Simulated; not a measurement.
# Timings for SrHfO3: PBE, G₀W₀@HSE06 and more

The system is a crystal of composition SrHfO3. A run at the G₀W₀@HSE06 level (5 atoms, 4×4×4 k mesh) needed 36 s, on one NVIDIA H100 GPU and 2 threads of an AMD EPYC 7R13 (Zen 3).

Cell: 5 atoms, space group P4mm, edges of 4.138, 4.138 and 4.147 Å, angles of 90°, 14.20 Å³ per atom. Single points, computed with an electronic-structure code. Settings: no spin polarisation.

| Method | Basis | k mesh | Gap (eV) | Pressure (GPa) | Largest force (eV/Å) | Wall time | Hardware | Notes |
| --- | --- | --- | --- | --- | --- | --- | --- | --- |
| PBE | PAW, 420 eV | 7×7×7 | 3.85 | 1.3 | 0.020 | 17 s | 1 thread, Intel Xeon at 2.3 GHz | also forces, stress and bands on a path |
| r²SCAN | PAW, 500 eV | 6×6×6 | 4.34 | −2.6 | 0.013 | 7.9 s | 2 threads, AMD EPYC 7R13 (Zen 3) | also forces, stress and bands on a path |
| HSE06 | PAW, 420 eV | 4×4×4 | 5.33 | −2.5 | 0.033 | 25 s | 1 × NVIDIA H100 + 2 threads, AMD EPYC 7R13 (Zen 3) | also forces, stress and bands on a path |
| PBE0 | PAW, 420 eV | 4×4×4 | 6.08 | −2.5 | 0.032 | 28 s | 1 × NVIDIA H100 + 2 threads, AMD EPYC 7R13 (Zen 3) | also forces, stress and bands on a path |
| G₀W₀@HSE06 | PAW, 420 eV | 4×4×4 | 5.94 | – | – | 36 s | 1 × NVIDIA H100 + 2 threads, AMD EPYC 7R13 (Zen 3) | 161 empty bands; screening to 100 eV; contour deformation |
| G₀W₀@PBEsol | PAW, 420 eV | 4×4×4 | 5.45 | – | – | 17 s | 1 × NVIDIA H100 + 2 threads, AMD EPYC 7R13 (Zen 3) | 357 empty bands; screening to 170 eV; contour deformation |

No ratio to PBE is drawn for the higher levels, since the runs differ in hardware and settings. The 5.94 eV of G₀W₀@HSE06 is a quasiparticle gap; its starting point has 5.33 eV.

Starting cell: 5 atoms, space group P4mm, edges of 4.146, 4.146 and 4.173 Å, angles of 90°, 14.34 Å³ per atom. Relaxations of cell and atoms, computed with an electronic-structure code. Settings: a 6×6×6 k mesh; no spin polarisation. Each run used 4 threads of an Intel Xeon 6975P-C (Granite Rapids).

| Method | Basis | Relaxed volume (Å³/atom) | Gap (eV) | Wall time |
| --- | --- | --- | --- | --- |
| PBEsol | PAW, 420 eV | 13.89 | 3.73 | 15 s |
| r²SCAN | PAW, 500 eV | 13.97 | 4.37 | 18 s |

No cost ratio is given, since the runs differ in settings.

The r²SCAN (relaxation) run was launched with `dft run input.yaml --threads 4 --pin off --max-ram 6451MiB --backend cpu --events-out ev --progress --plain --runs-dir out`.

Times are wall-clock times, each measured once on a host shared with other jobs, which makes it rough. Other jobs may have used the GPU too. The program was a development build of December 2026, and later builds may differ in speed. Gaps are read on the k mesh, which can miss the band edges. Results belong to these settings; their convergence is not shown here.
